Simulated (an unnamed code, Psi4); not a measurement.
# The cost of calculations on C2H5BO2

C2H5BO2 (SMILES BOC(C)=O) has 10 atoms, and is taken here as neutral and with spin multiplicity 1. A run at the CCSD(T)/def2-TZVPP level (225 basis functions) needed 87 s in the unnamed code, on 4 threads of an Arm Neoverse V1.

Neighbour distances include: C–O 1.19 to 1.38 Å, B–O 1.36 Å, C–C 1.49 Å, C–H 1.09 Å. Single points, computed with the unnamed code. Hardware for each run: 4 threads of an Arm Neoverse V1.

| Method | Basis | Energy (hartree) | Correlation energy (hartree) | HOMO–LUMO gap (eV) | Dipole (D) | Wall time | Notes |
| --- | --- | --- | --- | --- | --- | --- | --- |
| LDA | def2-TZVPP (225 functions) | −252.56354 | – | 4.35 | – | 0.90 s |  |
| BLYP-D4 | def2-TZVPP (225 functions) | −254.60267 | – | 4.49 | – | 1.5 s |  |
| B97M-V | def2-TZVPP (225 functions) | −254.62590 | – | 5.24 | – | 7.5 s |  |
| r²SCAN-D4 | def2-TZVPP (225 functions) | −254.52159 | – | 5.13 | 2.34 | 3.6 s | also forces |
| BHLYP-D4 | def2-TZVPP (225 functions) | −254.53323 | – | 9.85 | – | 2.1 s |  |
| HSE06-D4 | def2-TZVPP (225 functions) | −254.35621 | – | 6.37 | – | 2.1 s |  |
| PBE0-D4 | def2-TZVPP (225 functions) | −254.36975 | – | 7.16 | – | 2.0 s |  |
| B2PLYP | def2-TZVPP (225 functions) | −254.46778 | – | – | – | 4.0 s | 5 frozen orbitals |
| MP2 | def2-QZVPP (435 functions) | −254.17384 | −0.95183 | – | – | 15 s | 5 frozen orbitals |
| RPA@PBE | def2-TZVPP (225 functions) | −254.57629 | −1.42411 | – | – | 3.7 s | 5 frozen orbitals |
| CCSD(T) | def2-TZVPP (225 functions) | −254.16177 | −0.95170 | – | – | 87 s | 5 frozen orbitals |

With matching settings and hardware, B2PLYP/def2-TZVPP took about 2.7 times as long as BLYP-D4/def2-TZVPP, RPA@PBE/def2-TZVPP about 2.5 times and CCSD(T)/def2-TZVPP about 58 times. No ratio to BLYP-D4/def2-TZVPP is drawn for r²SCAN-D4/def2-TZVPP or MP2/def2-QZVPP, since the runs differ in settings.

Neighbour distances include: C–O 1.19 to 1.38 Å, B–O 1.36 Å, C–C 1.49 Å, C–H 1.09 Å. Single points, run with Psi4 1.11. Settings: density fitting. Each one ran with 2 threads of an AMD EPYC 7R43 (Zen 3).

| Method | Basis | Energy (hartree) | Correlation energy (hartree) | HOMO–LUMO gap (eV) | Dipole (D) | Notes |
| --- | --- | --- | --- | --- | --- | --- |
| PBE-D4 | def2-TZVPP (225 functions) | −254.35747 | – | 4.45 | 2.29 |  |
| r²SCAN-D4 | def2-TZVPP (225 functions) | −254.52168 | – | 5.13 | 2.34 |  |
| ωB97M-V | def2-TZVPP (225 functions) | −254.56571 | – | 11.63 | 2.32 |  |
| MP2 | def2-QZVPP (435 functions) | −254.17343 | −0.95160 | – | – | 5 frozen orbitals; density fitting for correlation |
| CCSD(T) | def2-TZVPP (225 functions) | −254.16231 | −0.95238 | – | – | 5 frozen orbitals; density fitting for correlation |

No ratio to PBE-D4/def2-TZVPP is drawn for the higher levels, since the runs differ in settings.

The CCSD(T)/def2-TZVPP (unnamed code) run was launched with `dft run in.yaml --threads 4 --pin off --events-out ev --progress --plain --max-ram 10444MiB`.

Each time is the wall time of a single run on a host shared with other jobs, which makes it rough. The times of the unnamed code are those of a development build of December 2026. Unless noted, its times include a search for a lower state from other starts. Results belong to these settings; their convergence is not shown here.
